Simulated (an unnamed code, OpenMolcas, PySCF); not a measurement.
# Timings for CHO: PBE, MP2 and more

CHO (SMILES C#[O+]) has 3 atoms, and is taken here with a charge of +1 and with spin multiplicity 1. A geometry optimisation at the MP2/def2-TZVPP level (76 basis functions) needed 7.1 s in the unnamed code, on 1 thread of an Arm Neoverse N1.

Neighbour distances: C–O 1.09 Å, C–H 1.10 Å. Single points, run with the unnamed code. Settings: STO-3G (11 functions). Hardware for each run: 1 thread of an Arm Neoverse V2.

| Method | Energy (hartree) | Correlation energy (hartree) | Wall time | Notes |
| --- | --- | --- | --- | --- |
| BLYP | −112.00271 | – | 0.36 s |  |
| PBE | −111.91494 | – | 0.36 s |  |
| r²SCAN | −111.99625 | – | 0.97 s |  |
| B3LYP | −112.03111 | – | 0.36 s |  |
| PBE0 | −111.92710 | – | 0.36 s |  |
| ωB97M-V | −112.04845 | – | 5.1 s |  |
| B2PLYP | −111.90994 | – | 0.48 s | 2 frozen orbitals |
| MP2 | −111.64308 | −0.14595 | 0.06 s | 2 frozen orbitals |
| RPA@PBE | −111.70886 | −0.21690 | 0.54 s | 2 frozen orbitals |
| CCSD(T) | −111.65388 | −0.15676 | 0.10 s | 2 frozen orbitals |
| CCSDT | −111.65464 | −0.15752 | 0.18 s | 2 frozen orbitals |
| CCSDT(Q) | −111.65498 | −0.15786 | 0.30 s | 2 frozen orbitals |
| CCSDTQ | −111.65492 | −0.15780 | 1.8 s | 2 frozen orbitals |
| full CI | −111.65509 | – | 0.32 s | 2 frozen orbitals |

No ratio to PBE is drawn for the higher levels, because of different settings or a very short run. CCSDTQ lies 1.04 millihartree below CCSD(T).

Neighbour distances at the start: C–O 1.10 Å, C–H 1.10 Å. Geometry optimisations, computed with the unnamed code.

| Method | Basis | Energy (hartree) | Correlation energy (hartree) | Wall time | Hardware | Notes |
| --- | --- | --- | --- | --- | --- | --- |
| PBE-D4 | def2-TZVPP (76 functions) | −113.47196 | – | 1.1 s | 2 threads, Intel Xeon 6975P-C (Granite Rapids) |  |
| r²SCAN-D4 | def2-TZVPP (76 functions) | −113.53506 | – | 1.3 s | 2 threads, Intel Xeon 6975P-C (Granite Rapids) |  |
| B3LYP-D4 | def2-TZVPP (76 functions) | −113.59745 | – | 1.2 s | 2 threads, Intel Xeon 6975P-C (Granite Rapids) |  |
| B2PLYP | def2-TZVPP (76 functions) | −113.52431 | – | 3.0 s | 2 threads, Intel Xeon 6975P-C (Granite Rapids) | 2 frozen orbitals |
| MP2 | def2-TZVPP (76 functions) | −113.37802 | −0.36503 | 7.1 s | 1 thread, Arm Neoverse N1 | 2 frozen orbitals |
| CCSD(T) | cc-pV(T+d)Z | −113.39228 | −0.38304 | 6.5 s | 2 threads, Intel Xeon 6975P-C (Granite Rapids) | 2 frozen orbitals |

No ratio to PBE-D4/def2-TZVPP is drawn for the higher levels, because of different hardware or settings or possibly different numbers of steps.

Neighbour distances: C–O 1.09 Å, C–H 1.10 Å. Single points, computed with PySCF 2.14.0. Settings: STO-3G (11 functions).

| Method | Energy (hartree) | Correlation energy (hartree) | HOMO–LUMO gap (eV) | Hardware | Notes |
| --- | --- | --- | --- | --- | --- |
| PBE | −111.91494 | – | 10.50 | 1 thread, Arm Neoverse V2 |  |
| r²SCAN | −111.99626 | – | 11.46 | 1 thread, Arm Neoverse V2 |  |
| HF | −111.49712 | – | 23.53 | 1 thread, Arm Neoverse V1 |  |
| B3LYP | −112.03111 | – | 13.29 | 1 thread, Arm Neoverse V2 |  |
| B2PLYP | −111.90994 | – | – | 1 thread, Arm Neoverse V2 | 2 frozen orbitals |
| MP2 | −111.64308 | −0.14595 | – | 1 thread, Arm Neoverse V2 | 2 frozen orbitals |
| CISD | −111.64210 | −0.14498 | – | 1 thread, Arm Neoverse V2 | 2 frozen orbitals |
| CCSD(T) | −111.65388 | −0.15676 | – | 1 thread, Arm Neoverse V2 | 2 frozen orbitals |
| CCSDTQ | −111.65492 | −0.15780 | – | 1 thread, Arm Neoverse V2 | 2 frozen orbitals |

No ratio to PBE is drawn for the higher levels, because of a very short run. CCSDTQ lies 1.04 millihartree below CCSD(T).

The geometry is the same as just above. Single points, run with OpenMolcas 26.06. Settings: STO-3G (11 functions). Hardware for each run: 1 thread of an Arm Neoverse V2.

| Method | Energy (hartree) | Correlation energy (hartree) | HOMO–LUMO gap (eV) | Notes |
| --- | --- | --- | --- | --- |
| PBE | −111.91494 | – | 10.50 |  |
| r²SCAN | −111.99626 | – | 11.46 |  |
| HF | −111.49712 | – | 23.53 |  |
| B3LYP | −112.03111 | – | 13.29 |  |
| B2PLYP | −111.90994 | – | – | 2 frozen orbitals |
| MP2 | −111.64308 | −0.14595 | – | 2 frozen orbitals |
| CISD | −111.64210 | −0.14498 | – | 2 frozen orbitals |
| CCSD(T) | −111.65388 | −0.15676 | – | 2 frozen orbitals |

MP2 gives 93 % of the correlation energy of CCSD(T).

The MP2/def2-TZVPP run was launched with `dft run input.yaml --threads 1 --pin off --max-ram 2560MiB --backend cpu --events-out ev --progress --plain --runs-dir out`.

Times are wall-clock times, each measured once on a shared host, where other jobs can slow it. The times of the unnamed code are those of a development build of December 2026. Unless noted, its times include a search for a lower state from other starts. The results hold for the settings shown, and need not be converged.
